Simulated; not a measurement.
Mg7Al3: results and run times by method

Mg7Al3 has 10 atoms, and is taken here with a charge of +1 and with spin multiplicity 1. A run at the RPA@PBE/def2-TZVP level (335 basis functions) finished in 28 s, on 4 threads of an Arm Neoverse V1, building on an earlier run. Every run below took under a minute.

Neighbour distances: Al–Al 2.55 Å, Mg–Al 2.73 to 3.27 Å, Mg–Mg 2.95 to 3.45 Å. Single points, run with an electronic-structure code. Settings: def2-TZVP (335 functions); no search from other starts; started from an earlier run. Each one ran with 4 threads of an Arm Neoverse V1.

Method        Energy (hartree)  Correlation energy (hartree)  HOMO–LUMO gap (eV)  Wall time  Notes
PBE-D4        −2126.54496       –                             1.27                13 s       also forces
B97M-V        −2127.28886       –                             1.40                43 s
r²SCAN-D4     −2127.49981       –                             1.42                25 s
CAM-B3LYP-D4  −2127.68333       –                             3.77                25 s
PBE0-D4       −2126.71639       –                             2.28                36 s
PBE-QIDH      −2126.18562       –                             –                   37 s       22 frozen orbitals
MP2           −2124.54634       −1.72169                      –                   23 s       22 frozen orbitals
RPA@PBE       −2125.33370       −2.58506                      –                   28 s       22 frozen orbitals

No ratio to PBE-D4 is drawn for the higher levels, since the runs differ in settings.

The RPA@PBE run was launched with:
    dft run in.yaml --threads 4 --pin off --events-out ev --progress --plain --max-ram 4787MiB

Times are wall-clock times, each measured once on a host shared with other jobs, which makes it rough. The program was a development build of December 2026, and later builds may differ in speed. Results belong to these settings; their convergence is not shown here.
